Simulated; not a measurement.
Timings for Zr3Si3: PBE, CCSD(T) and more

Zr3Si3 has 6 atoms, and is taken here as neutral and with spin multiplicity 1. A run at the CCSD(T)/def2-SVP level (147 basis functions) took 74 s, on 4 threads of an Arm Neoverse V1, building on an earlier run.

Neighbour distances: Zr–Zr 2.83 to 3.05 Å, Zr–Si 2.50 to 2.62 Å. Single points, computed with an electronic-structure code. Settings: no search from other starts; core potential; started from an earlier run. Each one ran with 4 threads of an Arm Neoverse V1.

Method     Basis                      Energy (hartree)  Correlation energy (hartree)  HOMO–LUMO gap (eV)  Dipole (D)  Wall time  Notes
PBE-D4     def2-TZVP (231 functions)  −1009.25275       –                             0.29                –           5.5 s
r²SCAN-D4  def2-TZVP (231 functions)  −1009.58537       –                             0.51                2.99        15 s       also forces
HF         def2-TZVP (231 functions)  −1006.16859       –                             6.22                –           13 s
PBE0-D4    def2-TZVP (231 functions)  −1009.20527       –                             1.83                –           12 s
ωB97M-V    def2-TZVP (231 functions)  −1009.22561       –                             5.62                –           99 s
MP2        def2-TZVP (231 functions)  −1007.64315       −1.47454                      –                   –           9.5 s      15 frozen orbitals
RPA@PBE    def2-TZVP (231 functions)  −1008.06923       −2.00980                      –                   –           38 s       15 frozen orbitals
CCSD(T)    def2-SVP (147 functions)   −1007.05005       −1.22016                      –                   –           74 s       15 frozen orbitals

No ratio to PBE-D4/def2-TZVP is drawn for the higher levels, because of different settings or a start from an earlier run. The T1 diagnostic reaches 0.052, so coupled cluster is less dependable here than usual.

The CCSD(T)/def2-SVP run was launched with:
    dft run in.yaml --threads 4 --pin off --events-out ev --progress --plain --max-ram 4787MiB

Each time is the wall time of a single run on a shared host, where other jobs can slow it. The program was a development build of December 2026, and later builds may differ in speed. Results belong to these settings; their convergence is not shown here.
